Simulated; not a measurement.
# The cost of calculations on TiH

The system is a crystal of composition TiH. A run at the r²SCAN level (4 atoms, 12×12×8 k mesh) took 28 s, on 1 thread of an Intel Xeon at 2.5 GHz (Skylake/Cascade Lake). Every run below took under five minutes.

Cell: 4 atoms, space group P4_2/mmc, edges of 2.949, 2.949 and 4.597 Å, angles of 90°, 90° and 90.1°, 10.00 Å³ per atom. Single points with forces and stress, computed with an electronic-structure code. Settings: a 12×12×8 k mesh; no spin polarisation. Each one ran with 1 thread of an Intel Xeon at 2.5 GHz (Skylake/Cascade Lake).
- PBE (plane waves to 420 eV with PAW; also bands on a path, DOS, Bader charges, populations and fields on a grid): 2.0 min; no gap, pressure 0.0 GPa
- r²SCAN (plane waves to 500 eV with PAW): 28 s; no gap, pressure −1.5 GPa

No cost ratio is given, since the runs differ in settings.

The r²SCAN run was launched with `dft run input.yaml --threads 1 --pin off --max-ram 2560MiB --backend cpu --events-out ev --progress --plain --runs-dir out`.

Times are wall-clock times, each measured once on a host shared with other jobs, which makes it rough. The times of the program are those of a development build of December 2026. The results hold for the settings shown, and need not be converged.
